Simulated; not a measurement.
# The cost of calculations on Si127O

The system is a supercell of composition Si127O with a charge of +2 per cell. A run at the HSE06 level (128 atoms, 1×1×1 shifted k mesh) took 83 s, on one NVIDIA GB300 GPU and 8 threads of an Arm Neoverse V2. Every run below took under five minutes.

Cell: 128 atoms, edges of 15.366 Å, angles of 60°, 20.04 Å³ per atom. Single point with forces, populations and analysis of states, run with an electronic-structure code. Settings: plane waves to 420 eV with PAW; a 1×1×1 shifted k mesh; no spin polarisation; symmetry off. HSE06 took 83 s on one NVIDIA GB300 GPU and 8 threads of an Arm Neoverse V2. Result: gap 0.19 eV, largest force 0.240 eV/Å.

At one k point in this cell, the results of HSE06 may be off.

Starting cell: 128 atoms, edges of 15.366 Å, angles of 60°, 20.04 Å³ per atom. Its atoms' positions may differ from those above. Relaxation of the atoms, run with an electronic-structure code. Further output: populations. Settings: plane waves to 420 eV with PAW; a 1×1×1 shifted k mesh; no spin polarisation; symmetry off. PBEsol took 40 s on one NVIDIA GB300 GPU and 8 threads of an Arm Neoverse V2. Result: gap 0.08 eV.

The HSE06 run was launched with `dft run in.yaml --threads 8 --pin off --max-ram 118750MiB --runs-dir r --events-out ev --progress --plain --backend cuda --devices 0,`.

Each time is the wall time of a single run on a shared host, where other jobs can slow it. Other jobs may have used the GPU too. The program was a development build of December 2026, and later builds may differ in speed. Gaps lie between the cell's highest filled and lowest empty level on the k mesh. The results hold for the settings shown, and need not be converged.
